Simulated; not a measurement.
Sn12H17O20: results and run times by method

Sn12H17O20 has 49 atoms, and is taken here with a charge of +3 and with spin multiplicity 1. A run at the RPA@PBE/def2-SVP level (677 basis functions) needed 17 s, on one NVIDIA H100 GPU and 4 threads of an AMD EPYC 7R13 (Zen 3), building on an earlier run. Every run below took under a minute.

Neighbour distances: Sn–Sn 3.14 to 3.42 Å, Sn–O 2.03 to 2.22 Å, Sn–H 1.69 to 1.70 Å, O–H 0.97 Å. Single points, computed with an electronic-structure code. Settings: def2-SVP (677 functions); no search from other starts; core potential; started from an earlier run. Each one ran with one NVIDIA H100 GPU and 4 threads of an AMD EPYC 7R13 (Zen 3).

Method     Energy (hartree)  Correlation energy (hartree)  HOMO–LUMO gap (eV)  Wall time  Notes
PBE-D4     −4083.54911       –                             3.39                9.0 s      density fitting; also forces
r²SCAN-D4  −4085.36508       –                             3.86                7.5 s      density fitting
HF         −4066.01446       –                             12.50               5.5 s      density fitting
PBE0-D4    −4083.60174       –                             5.55                7.0 s      density fitting
PBE-QIDH   −4079.72371       –                             –                   37 s       68 frozen orbitals; density fitting; also forces
MP2        −4071.16342       −5.14678                      –                   14 s       68 frozen orbitals
RPA@PBE    −4073.20601       −7.82089                      –                   17 s       68 frozen orbitals

No ratio to PBE-D4 is drawn for the higher levels, because of different settings or a start from an earlier run.

The RPA@PBE run was launched with:
    dft run in.yaml --threads 4 --pin off --events-out ev --progress --plain --max-ram 46080MiB --backend cuda --devices 0, --max-vram 37GiB

Each time is the wall time of a single run on a shared host, where other jobs can slow it. Other jobs may have used the GPU too. The program was a development build of December 2026, and later builds may differ in speed. Results belong to these settings; their convergence is not shown here.
